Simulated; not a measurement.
# Timings for Ti12B24F: LDA, r²SCAN and more

The system is a supercell of composition Ti12B24F. A run at the r²SCAN level (37 atoms, 3×2×2 k mesh) finished in 13 s, on 8 threads of an Intel Xeon Platinum 8488C (Sapphire Rapids).

Cell: 37 atoms, edges of 6.064, 9.095 and 6.448 Å, angles of 90°, 90° and 120°, 8.32 Å³ per atom. Single points with forces, computed with an electronic-structure code. Settings: a 3×2×2 k mesh; no spin polarisation. Hardware for each run: 8 threads of an Intel Xeon Platinum 8488C (Sapphire Rapids).
- LDA (plane waves to 420 eV with PAW (an earlier set)): 8.2 s; no gap, largest force 0.202 eV/Å
- PBEsol (plane waves to 420 eV with PAW (an earlier set)): 7.5 s; no gap, largest force 0.138 eV/Å
- r²SCAN (plane waves to 500 eV with PAW (an earlier set)): 13 s; no gap, largest force 0.107 eV/Å

No ratio to LDA is drawn for r²SCAN, since the runs differ in settings.

The r²SCAN run was launched with `dft run input.yaml --threads 8 --pin off --max-ram 18841MiB --backend cpu --events-out ev --progress --plain --runs-dir out`.

Times are wall-clock times, each measured once on a shared host, where other jobs can slow it. The times of the program are those of a development build of December 2026. The 3×2×2 mesh is coarse, and a denser one would cost more. Results belong to these settings; their convergence is not shown here.
